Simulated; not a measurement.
# Timings for C2H6Fe: PBE, PBE0 and more

C2H6Fe has 9 atoms, and is taken here with a charge of −1 and with spin multiplicity 4, which need not be its ground state. A run at the PBE0-D4/def2-TZVPD level (176 basis functions) took 27 s, on 2 threads of an Arm Neoverse V1, building on an earlier run. Every run below took under a minute.

Neighbour distances: Fe–C 2.03 Å, C–H 1.10 Å. Single points, computed with an electronic-structure code. Settings: def2-TZVPD (176 functions); unrestricted; no search from other starts; started from an earlier run. Hardware for each run: 2 threads of an Arm Neoverse V1.

| Method | Energy (hartree) | Wall time |
| --- | --- | --- |
| PBE-D4 | −1343.22176 | 11 s |
| r²SCAN-D4 | −1343.49871 | 38 s |
| PBE0-D4 | −1343.23987 | 27 s |

No ratio to PBE-D4 is drawn for r²SCAN-D4 or PBE0-D4, because of a start from an earlier run. The highest filled level lies above zero in at least one run, where the extra charge is then held only by the finite basis.

The PBE0-D4 run was launched with `dft run in.yaml --threads 2 --pin off --events-out ev --progress --plain --max-ram 4352MiB`.

Each time is the wall time of a single run on a shared host, where other jobs can slow it. The program was a development build of December 2026, and later builds may differ in speed. The results hold for the settings shown, and need not be converged.
